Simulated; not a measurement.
# The cost of calculations on Te5

Te5 has 5 atoms, and is taken here with a charge of +1 and with spin multiplicity 2. A run at the CCSD(T)/def2-SVP level (130 basis functions) finished in 74 s, on 4 threads of an AMD EPYC 9R45 (Zen 5), building on an earlier run.

Neighbour distances: Te–Te 2.72 to 2.75 Å. Single points, run with an electronic-structure code. Settings: unrestricted; core potential. Each one ran with 4 threads of an AMD EPYC 9R45 (Zen 5).

| Method | Basis | Energy (hartree) | Correlation energy (hartree) | Wall time | Notes |
| --- | --- | --- | --- | --- | --- |
| PBE-D3(BJ) | def2-SVPD (175 functions) | −1339.97126 | – | 5.5 s | also forces |
| revPBE-D4 | def2-TZVP (250 functions) | −1340.28551 | – | 2.5 s | no search from other starts; started from an earlier run |
| r²SCAN-D4 | def2-TZVP (250 functions) | −1340.55180 | – | 4.8 s | no search from other starts; started from an earlier run |
| B3LYP-D4 | def2-TZVP (250 functions) | −1340.47960 | – | 8.0 s | no search from other starts; started from an earlier run |
| PBE0-D4 | def2-TZVP (250 functions) | −1340.08935 | – | 9.0 s | no search from other starts; started from an earlier run |
| r²SCANh-D4 | def2-TZVP (250 functions) | −1340.49001 | – | 11 s | no search from other starts; started from an earlier run |
| MP2 | def2-TZVP (250 functions) | −1337.16691 | −2.27638 | 9.0 s | 20 frozen orbitals; no search from other starts; started from an earlier run |
| CCSD(T) | def2-SVP (130 functions) | −1335.46094 | −0.63404 | 74 s | 20 frozen orbitals; no search from other starts; started from an earlier run |

No ratio to PBE-D3(BJ)/def2-SVPD is drawn for the higher levels, since the runs differ in settings.

The CCSD(T)/def2-SVP run was launched with `dft run in.yaml --threads 4 --pin off --events-out ev --progress --plain --max-ram 4787MiB`.

Times are wall-clock times, each measured once on a shared host, where other jobs can slow it. The program was a development build of December 2026, and later builds may differ in speed. Unless noted, its times include a search for a lower state from other starts. The results hold for the settings shown, and need not be converged.
